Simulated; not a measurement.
# What PBE and r²SCAN cost for BaS

The system is a crystal of composition BaS. A relaxation of cell and atoms at the r²SCAN+rVV10 level (4 atoms, 6×6×6 k mesh) needed 67 s, on 2 threads of an AMD EPYC 7R13 (Zen 3). Every run below took under five minutes.

Starting cell: 4 atoms, space group Cmcm, edges of 6.259, 6.259 and 4.854 Å, angles of 90°, 90° and 142.2°, 29.15 Å³ per atom. Relaxation of cell and atoms, run with an electronic-structure code. Further output: fields on a grid. Settings: plane waves to 500 eV with PAW; a 6×6×6 k mesh; no spin polarisation. r²SCAN+rVV10 took 67 s on 2 threads of an AMD EPYC 7R13 (Zen 3). Result: relaxed volume 30.06 Å³/atom, gap 2.36 eV.

Starting cell: 4 atoms, space group Cmcm, edges of 6.584, 6.584 and 4.635 Å, angles of 90°, 90° and 138.5°, 33.29 Å³ per atom. Relaxation of cell and atoms, run with an electronic-structure code. Settings: plane waves to 420 eV with PAW; a 4×4×4 k mesh; no spin polarisation. PBE took 33 s on 1 thread of an Arm Neoverse V2. Result: relaxed volume 31.03 Å³/atom, gap 2.08 eV.

The r²SCAN+rVV10 run was launched with `dft run input.yaml --threads 2 --pin off --max-ram 20275MiB --backend cpu --events-out ev --progress --plain --runs-dir out`.

Times are wall-clock times, each measured once on a shared host, where other jobs can slow it. The program was a development build of December 2026, and later builds may differ in speed. Gaps are read on the k mesh, which can miss the band edges. Results belong to these settings; their convergence is not shown here.
